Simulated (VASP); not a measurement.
# CoSI: results and run times by method

The system is a crystal of composition CoSI. A run at the r²SCAN level (3 atoms, 10×10×6 k mesh) finished in 12 min in VASP, with 1 MPI rank on an Intel Xeon.

Cell: 3 atoms, space group Cm, edges of 3.550, 3.550 and 6.117 Å, angles of 101.8°, 101.8° and 60°, 21.62 Å³ per atom. Single points with forces and stress, run with VASP 6.6.1. Settings: no spin polarisation. Each run used 1 MPI rank on an Intel Xeon.
- PBE (plane waves to 600 eV with PAW (Co, I, S); 2×2×1 mesh): 6.9 s; gap 0.29 eV, pressure 1.3 GPa, largest force 1.847 eV/Å
- r²SCAN (plane waves to 660 eV with PAW (Co, I, S); 10×10×6 mesh): 12 min; no gap, pressure −0.4 GPa, largest force 0.484 eV/Å

No ratio is drawn from the two times, since the runs differ in settings. The time of r²SCAN includes a first step with PBE, which took 3.7 min.

Each step of the r²SCAN run was launched with `mpirun -np 1 vasp_std > vasp.out`.

Each time is the wall time of a single run on a shared host, where other jobs can slow it. Gaps are read on the k mesh, which can miss the band edges. The 2×2×1 mesh is coarse, and a denser one would cost more. The results hold for the settings shown, and need not be converged.
